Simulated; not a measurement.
How long does CCSD(T) take for GaAlSiH5OF?

GaAlSiH5OF has 10 atoms, and is taken here as neutral and with spin multiplicity 1. A run at the CCSD(T)/def2-SVP level (121 basis functions) needed 16 s, on 2 threads of an Intel Xeon Platinum 8375C (Ice Lake). Every run below took under a minute.

Neighbour distances include: Ga–Si 2.42 Å, Ga–F 1.94 Å, Al–F 1.91 Å, Si–O 1.62 Å. Single points, run with an electronic-structure code. Each one ran with 2 threads of an Intel Xeon Platinum 8375C (Ice Lake).

Method   Basis                       Energy (hartree)  Correlation energy (hartree)  HOMO–LUMO gap (eV)  Dipole (D)  Wall time  Notes
PBE0     def2-SVPD (172 functions)   −2633.78822       –                             4.71                5.30        9.6 s      also forces
MP2      def2-TZVPP (264 functions)  −2632.48863       −0.91631                      –                   –           11 s       21 frozen orbitals
CCSD(T)  def2-SVP (121 functions)    −2631.70485       −0.79344                      –                   –           16 s       21 frozen orbitals

No ratio to PBE0/def2-SVPD is drawn for MP2/def2-TZVPP or CCSD(T)/def2-SVP, since the runs differ in settings.

Another geometry was used too. Neighbour distances include: Ga–Si 2.52 Å, Ga–F 2.13 Å, Al–F 1.81 Å, Si–O 1.57 Å. Single point, computed with an electronic-structure code. Settings: def2-SVP (121 functions); no search from other starts. r²SCAN-D4 took 2.5 s on 2 threads of an Intel Xeon Platinum 8375C (Ice Lake). Result: energy −2634.29033 hartree, HOMO–LUMO gap 2.98 eV.

The CCSD(T)/def2-SVP run was launched with:
    dft run input.yaml --threads 2 --pin off --max-ram 4350MiB --events-out events.jsonl --progress --plain --runs-dir runs

Times are wall-clock times, each measured once on a host shared with other jobs, which makes it rough. The times of the program are those of a development build of December 2026. Unless noted, its times include a search for a lower state from other starts. The results hold for the settings shown, and need not be converged.
